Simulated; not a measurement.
# CHFSnZn at 2 levels of theory: results, times and hardware

CHFSnZn (SMILES [F][Zn-]1[CH]=[Sn+]1) has 5 atoms, and is taken here as neutral and with spin multiplicity 1. A run at the r²SCAN-D4/def2-SVP level (90 basis functions) finished in 3.9 s, on 1 thread of an Arm Neoverse V1.

Neighbour distances include: Zn–Sn 2.93 Å, Sn–C 1.99 Å, Zn–F 1.72 Å, Zn–C 2.02 Å. Single points, run with an electronic-structure code. Hardware for each run: 1 thread of an Arm Neoverse V1.

| Method | Basis | Energy (hartree) | Wall time | Notes |
| --- | --- | --- | --- | --- |
| r²SCAN-D4 | def2-SVP (90 functions) | −2131.84501 | 3.9 s | no search from other starts; core potential |
| HF | STO-3G (56 functions) | −7856.47362 | 6.0 s |  |

No ratio is drawn from the two times, since the runs differ in settings.

The r²SCAN-D4/def2-SVP run was launched with `dft run input.yaml --threads 1 --pin off --max-ram 2610MiB --events-out events.jsonl --progress --plain --runs-dir runs`.

Times are wall-clock times, each measured once on a host shared with other jobs, which makes it rough. The program was a development build of December 2026, and later builds may differ in speed. Unless noted, its times include a search for a lower state from other starts. The results hold for the settings shown, and need not be converged.
